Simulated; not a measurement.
C28H28MoN4O: results and run times by method

C28H28MoN4O has 62 atoms, and is taken here with a charge of −1 and with spin multiplicity 2. A run at the B3LYP-D4/def2-SVP level (633 basis functions) finished in 19 s, on one NVIDIA H100 GPU and 2 threads of an AMD EPYC 7R13 (Zen 3), building on an earlier run. Every run below took under a minute.

Neighbour distances include: Mo–O 1.68 Å, Mo–N 2.11 to 2.15 Å, C–N 1.38 to 1.39 Å, C–C 1.38 to 1.50 Å. Single points, computed with an electronic-structure code. Settings: def2-SVP (633 functions); unrestricted; no search from other starts; density fitting; core potential. Each one ran with one NVIDIA H100 GPU and 2 threads of an AMD EPYC 7R13 (Zen 3).

Method     Energy (hartree)  Wall time  Notes
PBE-D4     −1444.00586       11 s       started from an earlier run
B97M-V     −1445.56979       30 s       started from an earlier run
r²SCAN-D4  −1444.86494       14 s       started from an earlier run
B3LYP-D4   −1445.73266       19 s       started from an earlier run
BHLYP-D4   −1444.67260       14 s       started from an earlier run
PBE0-D4    −1444.05155       17 s

No ratio to PBE-D4 is drawn for the higher levels, because of different settings or a start from an earlier run. The highest filled level lies above zero in at least one run, where the extra charge is then held only by the finite basis. ⟨S²⟩ of the unrestricted determinant reaches 0.98, against 0.75 for a pure spin state.

The B3LYP-D4 run was launched with:
    dft run in.yaml --threads 2 --pin off --events-out ev --progress --plain --max-ram 22528MiB --backend cuda --devices 0, --max-vram 18GiB

Each time is the wall time of a single run on a shared host, where other jobs can slow it. Other jobs may have used the GPU too. The times of the program are those of a development build of December 2026. Results belong to these settings; their convergence is not shown here.
